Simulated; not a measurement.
# ScSi15C16H: results and run times by method

The system is a supercell of composition ScSi15C16H with a charge of −1 per cell. A run at the HSE06 level (33 atoms, 1×1×1 shifted k mesh) took 38 s, on 8 threads of an Intel Xeon Platinum 8259CL (Cascade Lake), building on an earlier run.

Cell: 33 atoms, edges of 6.188, 6.188 and 10.129 Å, angles of 90°, 90° and 120°, 10.18 Å³ per atom. Single points with forces, run with an electronic-structure code. Settings: a 1×1×1 shifted k mesh; spin-polarised; total moment held. Each one ran with 8 threads of an Intel Xeon Platinum 8259CL (Cascade Lake).

| Method | Basis | Gap (eV) | Largest force (eV/Å) | Net moment (μB) | Wall time | Notes |
| --- | --- | --- | --- | --- | --- | --- |
| PBE | PAW (an earlier set), 550 eV | 0.29 | 0.009 | 1.00 | 5.8 s |  |
| r²SCAN | PAW (an earlier set), 500 eV | 0.40 | 0.457 | 1.00 | 13 s |  |
| HSE06 | PAW (an earlier set), 420 eV | – | 0.248 | – | 38 s | started from an earlier run; also populations, field gradients and analysis of states |

No ratio to PBE is drawn for r²SCAN or HSE06, since the runs differ in settings. At one k point in this cell, the results of HSE06 may be off.

The HSE06 run was launched with `dft run input.yaml --threads 8 --pin off --max-ram 19783MiB --backend cpu --events-out ev --progress --plain --runs-dir out`.

Each time is the wall time of a single run on a shared host, where other jobs can slow it. The program was a development build of December 2026, and later builds may differ in speed. With spin, its times can include a search for a lower state. Gaps lie between the cell's highest filled and lowest empty level on the k mesh. The 1×1×1 mesh is coarse, and a denser one would cost more. Results belong to these settings; their convergence is not shown here.
